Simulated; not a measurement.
# C2H9AlN2 at 8 levels of theory: results, times and hardware

C2H9AlN2 (SMILES CN[CH2][AlH][NH2]) has 14 atoms, and is taken here as neutral and with spin multiplicity 1. A run at the CCSD(T)/def2-TZVPP level (292 basis functions) took 5.0 min, on 4 threads of an Arm Neoverse V1. Every run below took under ten minutes.

Neighbour distances include: Al–N 1.77 Å, Al–C 1.97 Å, C–N 1.44 to 1.46 Å, Al–H 1.59 Å. Single points, computed with an electronic-structure code. Each one ran with 4 threads of an Arm Neoverse V1.

| Method | Basis | Energy (hartree) | Correlation energy (hartree) | HOMO–LUMO gap (eV) | Dipole (D) | Wall time | Notes |
| --- | --- | --- | --- | --- | --- | --- | --- |
| PBE-D4 | def2-TZVPP (292 functions) | −433.28455 | – | 3.83 | 1.04 | 4.1 s | also forces |
| r²SCAN-D4 | def2-TZVPP (292 functions) | −433.52566 | – | 4.42 | 1.02 | 7.5 s | also forces |
| PBE0-D4 | def2-TZVPP (292 functions) | −433.32888 | – | 5.96 | – | 6.0 s |  |
| ωB97M-V | def2-TZVPP (292 functions) | −433.55356 | – | 9.86 | 0.96 | 18 s | also forces |
| ωB97X-V | def2-TZVPP (292 functions) | −433.56800 | – | 10.24 | – | 13 s |  |
| B2PLYP | def2-TZVPP (292 functions) | −433.38247 | – | – | – | 9.5 s | 9 frozen orbitals |
| MP2 | def2-QZVPP (568 functions) | −432.83209 | −0.92302 | – | – | 48 s | 9 frozen orbitals |
| CCSD(T) | def2-TZVPP (292 functions) | −432.83886 | −0.94665 | – | – | 5.0 min | 9 frozen orbitals |

With matching settings and hardware, r²SCAN-D4/def2-TZVPP took about 1.8 times as long as PBE-D4/def2-TZVPP, and ωB97M-V/def2-TZVPP about 4.3 times. No ratio to PBE-D4/def2-TZVPP is drawn for the other higher levels, since the runs differ in settings.

The CCSD(T)/def2-TZVPP run was launched with `dft run in.yaml --threads 4 --pin off --events-out ev --progress --plain --max-ram 10444MiB`.

Times are wall-clock times, each measured once on a shared host, where other jobs can slow it. The times of the program are those of a development build of December 2026. Unless noted, its times include a search for a lower state from other starts. Results belong to these settings; their convergence is not shown here.
